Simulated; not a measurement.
# Mg15NO16 at 3 levels of theory: results, times and hardware

The system is a supercell of composition Mg15NO16 with a charge of +3 per cell. A run at the HSE06 level (32 atoms, 1×1×1 shifted k mesh) took 8.2 s, on 8 threads of an AMD EPYC 9R45 (Zen 5), building on an earlier run.

Cell: 32 atoms, edges of 7.369 Å, angles of 109.5°, 9.63 Å³ per atom. Single points with forces, computed with an electronic-structure code. Settings: a 1×1×1 shifted k mesh; no spin polarisation. Each run used 8 threads of an AMD EPYC 9R45 (Zen 5).
- PBE (plane waves to 550 eV with PAW (an earlier set)): 1.4 s; gap 0.83 eV, largest force 0.036 eV/Å
- r²SCAN (plane waves to 500 eV with PAW (an earlier set)): 1.9 s; gap 0.98 eV, largest force 0.634 eV/Å
- HSE06 (plane waves to 420 eV with PAW (an earlier set); started from an earlier run; also populations and analysis of states): 8.2 s; gap 2.18 eV, largest force 1.665 eV/Å

No ratio to PBE is drawn for r²SCAN or HSE06, since the runs differ in settings.

The HSE06 run was launched with `dft run input.yaml --threads 8 --pin off --max-ram 19783MiB --backend cpu --events-out ev --progress --plain --runs-dir out`.

Each time is the wall time of a single run on a shared host, where other jobs can slow it. The times of the program are those of a development build of December 2026. Gaps lie between the cell's highest filled and lowest empty level on the k mesh. The 1×1×1 mesh is coarse, and a denser one would cost more. The results hold for the settings shown, and need not be converged.
